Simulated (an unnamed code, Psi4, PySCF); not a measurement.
# The cost of calculations on C3H3F3

C3H3F3 (SMILES C=CC(F)(F)F) has 9 atoms, and is taken here as neutral and with spin multiplicity 1. A run at the CCSD(T)/def2-TZVPP level (228 basis functions) finished in 2.4 min in the unnamed code, on 4 threads of an Arm Neoverse V1. Every run below took under five minutes.

Neighbour distances: C–F 1.34 Å, C–C 1.32 to 1.49 Å, C–H 1.08 Å. Single points, run with the unnamed code. Each one ran with 4 threads of an Arm Neoverse V1.

| Method | Basis | Energy (hartree) | Correlation energy (hartree) | HOMO–LUMO gap (eV) | Dipole (D) | Wall time | Notes |
| --- | --- | --- | --- | --- | --- | --- | --- |
| LDA | def2-TZVPP (228 functions) | −412.85551 | – | 5.66 | – | 0.95 s |  |
| BLYP-D4 | def2-TZVPP (228 functions) | −415.76075 | – | 5.68 | – | 1.6 s |  |
| B97M-V | def2-TZVPP (228 functions) | −415.71527 | – | 6.25 | – | 7.0 s |  |
| r²SCAN-D4 | def2-TZVPP (228 functions) | −415.63127 | – | 6.18 | 2.30 | 3.7 s | also forces |
| HF | cc-pVTZ-DK (222 functions) | −414.11897 | – | – | – | 0.95 s |  |
| CAM-B3LYP-D4 | def2-TZVPP (228 functions) | −415.69754 | – | 10.53 | – | 2.5 s |  |
| HSE06-D4 | def2-TZVPP (228 functions) | −415.38131 | – | 7.19 | – | 2.3 s |  |
| PBE0-D4 | def2-TZVPP (228 functions) | −415.39995 | – | 7.99 | – | 2.1 s |  |
| PBE-QIDH | def2-TZVPP (228 functions) | −415.34047 | – | – | – | 4.4 s | 6 frozen orbitals |
| MP2 | def2-QZVPP (432 functions) | −415.17592 | −1.32150 | – | – | 16 s | 6 frozen orbitals |
| RPA@PBE | def2-TZVPP (228 functions) | −415.63540 | −1.87020 | – | – | 4.2 s | 6 frozen orbitals |
| CCSD(T) | def2-TZVPP (228 functions) | −415.11956 | −1.28295 | – | – | 2.4 min | 6 frozen orbitals |

At the same numerical settings on the same kind of machine, PBE-QIDH/def2-TZVPP took about 2.8 times as long as BLYP-D4/def2-TZVPP, RPA@PBE/def2-TZVPP about 2.7 times and CCSD(T)/def2-TZVPP about 92 times. No ratio to BLYP-D4/def2-TZVPP is drawn for r²SCAN-D4/def2-TZVPP or MP2/def2-QZVPP, since the runs differ in settings.

Neighbour distances: C–F 1.34 Å, C–C 1.32 to 1.49 Å, C–H 1.08 Å. Single points, computed with Psi4 1.11. Settings: def2-SVP (99 functions).

| Method | Energy (hartree) | Correlation energy (hartree) | HOMO–LUMO gap (eV) | Dipole (D) | Notes |
| --- | --- | --- | --- | --- | --- |
| PBE | −414.89187 | – | 5.79 | 2.02 | also forces |
| r²SCAN | −415.12618 | – | 6.26 | 2.21 | also forces |
| HF | −413.33155 | – | 14.91 | 2.77 | also forces |
| B3LYP | −415.32077 | – | 7.63 | 2.24 | also forces |
| DSD-PBEP86 | −414.58466 | – | – | – | 6 frozen orbitals; density fitting for correlation |
| MP2 | −414.27154 | −0.93999 | – | – | 6 frozen orbitals |
| MP3 | −414.29207 | −0.96052 | – | – | 6 frozen orbitals |
| CCSD | −414.30461 | −0.97306 | – | – | 6 frozen orbitals |

MP2 gives 97 % of the correlation energy of CCSD.

Another geometry was used too. Neighbour distances: C–F 1.34 to 1.35 Å, C–C 1.32 to 1.50 Å, C–H 1.08 Å. Single points, computed with PySCF 2.14.0. Settings: def2-SVP (99 functions). Each run used 1 thread of an Arm Neoverse V2.

| Method | Energy (hartree) | Correlation energy (hartree) | HOMO–LUMO gap (eV) | Dipole (D) | Notes |
| --- | --- | --- | --- | --- | --- |
| PBE | −414.88771 | – | 5.59 | 2.18 |  |
| r²SCAN | −415.12191 | – | 6.04 | 2.38 |  |
| B3LYP | −415.31674 | – | 7.42 | 2.39 |  |
| B2PLYP | −414.96861 | – | – | – | 6 frozen orbitals |
| CCSD(T) | −414.32465 | −0.99748 | – | – | 6 frozen orbitals |

The CCSD(T)/def2-TZVPP run was launched with `dft run in.yaml --threads 4 --pin off --events-out ev --progress --plain --max-ram 10444MiB`.

Times are wall-clock times, each measured once on a shared host, where other jobs can slow it. The unnamed code was a development build of December 2026, and later builds may differ in speed. Unless noted, its times include a search for a lower state from other starts. The results hold for the settings shown, and need not be converged.
